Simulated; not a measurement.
# Timings for BSiH5SO: LDA, CCSD(T) and more

BSiH5SO (SMILES BO[SiH2]S) has 9 atoms, and is taken here as neutral and with spin multiplicity 1. A run at the CCSD(T)/def2-TZVPP level (216 basis functions) finished in 72 s, on 2 threads of an Intel Xeon Platinum 8175M (Skylake). Every run below took under five minutes.

Neighbour distances include: Si–S 2.12 Å, Si–O 1.66 Å, B–O 1.35 Å, S–H 1.34 Å. Single points, run with an electronic-structure code. Each one ran with 2 threads of an Intel Xeon Platinum 8175M (Skylake).

| Method | Basis | Energy (hartree) | Correlation energy (hartree) | HOMO–LUMO gap (eV) | Dipole (D) | Wall time | Notes |
| --- | --- | --- | --- | --- | --- | --- | --- |
| LDA | def2-TZVPP (216 functions) | −787.53349 | – | 4.74 | – | 1.9 s |  |
| BLYP-D4 | def2-TZVPP (216 functions) | −790.90567 | – | 4.85 | – | 2.9 s |  |
| B97M-V | def2-TZVPP (216 functions) | −790.74140 | – | 5.56 | – | 11 s |  |
| r²SCAN-D4 | def2-TZVPP (216 functions) | −790.81971 | – | 5.58 | 0.89 | 5.5 s | also forces |
| HSE06-D4 | def2-TZVPP (216 functions) | −790.53043 | – | 6.36 | – | 4.5 s |  |
| PBE0-D4 | def2-TZVPP (216 functions) | −790.55040 | – | 7.14 | – | 4.5 s |  |
| ωB97X-V | def2-TZVPP (216 functions) | −790.79249 | – | 11.69 | – | 11 s |  |
| PBE-QIDH | def2-TZVPP (216 functions) | −790.36435 | – | – | – | 8.0 s | 12 frozen orbitals |
| MP2 | def2-QZVPP (404 functions) | −789.81525 | −0.68601 | – | – | 25 s | 12 frozen orbitals |
| RPA@PBE | def2-TZVPP (216 functions) | −790.14452 | −1.09425 | – | – | 6.5 s | 12 frozen orbitals |
| CCSD(T) | def2-TZVPP (216 functions) | −789.81159 | −0.70826 | – | – | 72 s | 12 frozen orbitals |

With matching settings and hardware, PBE-QIDH/def2-TZVPP took about 4.2 times as long as LDA/def2-TZVPP, RPA@PBE/def2-TZVPP about 3.4 times and CCSD(T)/def2-TZVPP about 38 times. No ratio to LDA/def2-TZVPP is drawn for r²SCAN-D4/def2-TZVPP or MP2/def2-QZVPP, since the runs differ in settings.

The CCSD(T)/def2-TZVPP run was launched with `dft run in.yaml --threads 2 --pin off --events-out ev --progress --plain --max-ram 4352MiB`.

Times are wall-clock times, each measured once on a shared host, where other jobs can slow it. The times of the program are those of a development build of December 2026. Unless noted, its times include a search for a lower state from other starts. Results belong to these settings; their convergence is not shown here.
